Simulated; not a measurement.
# How long does r²SCAN take for TiMo17S35?

The system is a supercell of composition TiMo17S35 with a charge of +1 per cell. A run at the r²SCAN level (53 atoms, 1×1×1 shifted k mesh) finished in 8.8 s, on one NVIDIA H100 GPU and 2 threads of an AMD EPYC 7R13 (Zen 3). Every run below took under ten seconds.

Cell: 53 atoms, edges of 9.367, 9.367 and 12.083 Å, angles of 90°, 90° and 120°, 17.32 Å³ per atom. Single points with forces, computed with an electronic-structure code. Settings: a 1×1×1 shifted k mesh; spin-polarised; total moment held. Each run used one NVIDIA H100 GPU and 2 threads of an AMD EPYC 7R13 (Zen 3).
- LDA (plane waves to 420 eV with PAW (an earlier set)): 7.7 s; gap 0.12 eV, largest force 0.474 eV/Å, net moment 1.00 μB
- PBE (plane waves to 550 eV with PAW (an earlier set)): 4.8 s; gap 0.19 eV, largest force 0.008 eV/Å, net moment 1.00 μB
- r²SCAN (plane waves to 500 eV with PAW (an earlier set)): 8.8 s; gap 0.26 eV, largest force 0.217 eV/Å, net moment 1.00 μB

No ratio to PBE is drawn for r²SCAN, since the runs differ in settings.

Each time is the wall time of a single run on a shared host, where other jobs can slow it. Other jobs may have used the GPU too. The program was a development build of December 2026, and later builds may differ in speed. With spin, its times can include a search for a lower state. Gaps lie between the cell's highest filled and lowest empty level on the k mesh. The 1×1×1 mesh is coarse, and a denser one would cost more. Some runs may not have reached the lowest state. Results belong to these settings; their convergence is not shown here.
